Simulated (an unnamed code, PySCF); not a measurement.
# C4H8S2Si: results and run times by method

C4H8S2Si (SMILES CC=C1SC[SiH2]S1) has 15 atoms, and is taken here as neutral and with spin multiplicity 1. A run at the CCSD(T)/def2-SVP level (150 basis functions) needed 32 s in the unnamed code, on 4 threads of an Arm Neoverse V1.

Neighbour distances include: Si–S 2.17 Å, C–S 1.79 to 1.83 Å, Si–C 1.89 Å, C–C 1.35 to 1.50 Å. Single points, computed with the unnamed code. Hardware for each run: 4 threads of an Arm Neoverse V1.
- MP2 (def2-TZVPP, 362 functions; 19 frozen orbitals): 15 s; energy −1241.35708 hartree, correlation energy −1.13520 hartree
- CCSD(T) (def2-SVP, 150 functions; 19 frozen orbitals): 32 s; energy −1240.68500 hartree, correlation energy −1.01640 hartree

No ratio is drawn from the two times, since the runs differ in settings.

Another geometry was used too. Neighbour distances include: Si–S 2.14 Å, C–S 1.77 to 1.82 Å, Si–C 1.90 Å, C–C 1.33 to 1.49 Å. NMR calculation with field gradients and fields on a grid, run with PySCF 2.14.0 (with in-house routines). Settings: pcSseg-1 (180 functions); density fitting; PBE0. Result: mean C shielding 107.4 ppm, mean H shielding 28.29 ppm, HOMO–LUMO gap 5.84 eV.

Neighbour distances include: Si–S 2.14 Å, C–S 1.77 to 1.82 Å, Si–C 1.90 Å, C–C 1.33 to 1.49 Å. Single point, run with the unnamed code. Settings: def2-SVP (150 functions); no search from other starts. r²SCAN-D4 took 2.7 s on 4 threads of an Arm Neoverse V1. Result: energy −1242.50037 hartree.

The CCSD(T)/def2-SVP run was launched with `dft run input.yaml --threads 4 --pin off --max-ram 7830MiB --events-out events.jsonl --progress --plain --runs-dir runs`.

Each time is the wall time of a single run on a host shared with other jobs, which makes it rough. The unnamed code was a development build of December 2026, and later builds may differ in speed. Unless noted, its times include a search for a lower state from other starts. The results hold for the settings shown, and need not be converged.
